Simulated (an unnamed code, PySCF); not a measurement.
# C5H12OSi: results and run times by method

C5H12OSi (SMILES C=CCC(C)O[SiH3]) has 19 atoms, and is taken here as neutral and with spin multiplicity 1. An NMR calculation at the PBE0/pcSseg-1 level (186 basis functions) took 29 s in PySCF, on 1 thread of an Arm Neoverse V2.

Neighbour distances include: Si–O 1.61 Å, C–O 1.40 Å, C–C 1.32 to 1.54 Å, Si–H 1.45 to 1.47 Å. NMR calculations, run with PySCF 2.14.0 (with in-house routines). Settings: density fitting. Each run used 1 thread of an Arm Neoverse V2.
- HCTH407 (def2-SVP, 162 functions): 27 s; mean C shielding 114.4 ppm, mean H shielding 28.24 ppm, HOMO–LUMO gap 5.65 eV
- PBE0 (pcSseg-1, 186 functions; also field gradients): 29 s; mean C shielding 102.7 ppm, mean H shielding 28.10 ppm, HOMO–LUMO gap 7.69 eV

No cost ratio is given, since the runs differ in settings.

Neighbour distances include: Si–O 1.61 Å, C–O 1.40 Å, C–C 1.32 to 1.54 Å, Si–H 1.45 to 1.47 Å. Single point, run with the unnamed code. Settings: def2-SVP (162 functions); no search from other starts. r²SCAN-D4 result: energy −561.98177 hartree.

The r²SCAN-D4/def2-SVP run was launched with `dft run input.yaml --threads 4 --pin off --max-ram 7830MiB --events-out events.jsonl --progress --plain --runs-dir runs`.

Each time is the wall time of a single run on a host shared with other jobs, which makes it rough. The unnamed code was a development build of December 2026. The results hold for the settings shown, and need not be converged.
